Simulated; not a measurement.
Timings for Rh: PBE, r²SCAN and more

The system is a periodic cell of composition Rh. A run at the r²SCAN level (36 atoms, 2×2×2 k mesh) finished in 4.9 s, on one NVIDIA H100 GPU and 2 threads of an AMD EPYC 7R13 (Zen 3). Every run below took under ten seconds.

Cell: 36 atoms, space group Fm-3m, edges of 8.124, 8.124 and 10.832 Å, angles of 60°, 14.04 Å³ per atom. Single points with forces and stress, computed with an electronic-structure code. Settings: a 2×2×2 k mesh; no spin polarisation. Hardware for each run: one NVIDIA H100 GPU and 2 threads of an AMD EPYC 7R13 (Zen 3).

Method  Basis                         Gap (eV)  Pressure (GPa)  Wall time
LDA     PAW (an earlier set), 420 eV  none      −15.6           2.2 s
PBE     PAW (an earlier set), 420 eV  none      0.8             2.5 s
r²SCAN  PAW (an earlier set), 500 eV  none      −5.5            4.9 s

No ratio to PBE is drawn for r²SCAN, since the runs differ in settings.

Each time is the wall time of a single run on a host shared with other jobs, which makes it rough. Other jobs may have used the GPU too. The program was a development build of December 2026, and later builds may differ in speed. The 2×2×2 mesh is coarse, and a denser one would cost more. Results belong to these settings; their convergence is not shown here.
